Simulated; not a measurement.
# In31BiP32: results and run times by method

The system is a supercell of composition In31BiP32 with a charge of +2 per cell. A run at the HSE06 level (64 atoms, 1×1×1 shifted k mesh) needed 28 s, on one NVIDIA GB200 GPU and 8 threads of an Arm Neoverse V2.

Cell: 64 atoms, edges of 11.756 Å, angles of 90°, 25.39 Å³ per atom. Single point with forces, populations and analysis of states, run with an electronic-structure code. Settings: plane waves to 420 eV with PAW; a 1×1×1 shifted k mesh; no spin polarisation; symmetry off. HSE06 took 28 s on one NVIDIA GB200 GPU and 8 threads of an Arm Neoverse V2. Result: gap 1.12 eV, largest force 0.216 eV/Å.

Starting cell: 64 atoms, edges of 11.756 Å, angles of 90°, 25.39 Å³ per atom. Its atoms' positions may differ from those above. Relaxation of the atoms, computed with an electronic-structure code. Further output: populations. Settings: plane waves to 420 eV with PAW; a 1×1×1 shifted k mesh; no spin polarisation; symmetry off. PBEsol took 4.7 s on one NVIDIA GB200 GPU and 8 threads of an Arm Neoverse V2. Result: gap 0.49 eV.

The HSE06 run was launched with `dft run in.yaml --threads 8 --pin off --max-ram 118750MiB --runs-dir r --events-out ev --progress --plain --backend cuda --devices 0, --max-vram 170GiB`.

Each time is the wall time of a single run on a shared host, where other jobs can slow it. Other jobs may have used the GPU too. The times of the program are those of a development build of December 2026. Gaps lie between the cell's highest filled and lowest empty level on the k mesh. The results hold for the settings shown, and need not be converged.
